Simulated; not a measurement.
# What PBE0 and MP2 cost for NaLiCl

NaLiCl has 3 atoms, and is taken here as neutral and with spin multiplicity 2. A run at the MP2/def2-TZVPD level finished in 3.4 s, on 1 thread of an Arm Neoverse V1.

Neighbour distances: Na–Cl 2.79 Å, Na–Li 3.22 Å. Single point with forces, run with an electronic-structure code. Settings: def2-TZVPD; unrestricted. PBE0-D4 took 5.2 s on 1 thread of an Arm Neoverse V2. Result: energy −629.78645 hartree, dipole 15.21 D.

Another geometry was used too. Neighbour distances: Na–Cl 2.66 Å, Na–Li 2.87 Å. Single point with forces, run with an electronic-structure code. Settings: def2-TZVPD; unrestricted. MP2 took 3.4 s on 1 thread of an Arm Neoverse V1. Result: energy −629.26343 hartree, correlation energy −0.39486 hartree.

The MP2 run was launched with `dft run input.yaml --threads 1 --pin off --max-ram 2560MiB --backend cpu --events-out ev --progress --plain --runs-dir out`.

Times are wall-clock times, each measured once on a shared host, where other jobs can slow it. The times of the program are those of a development build of December 2026. Unless noted, its times include a search for a lower state from other starts. Results belong to these settings; their convergence is not shown here.
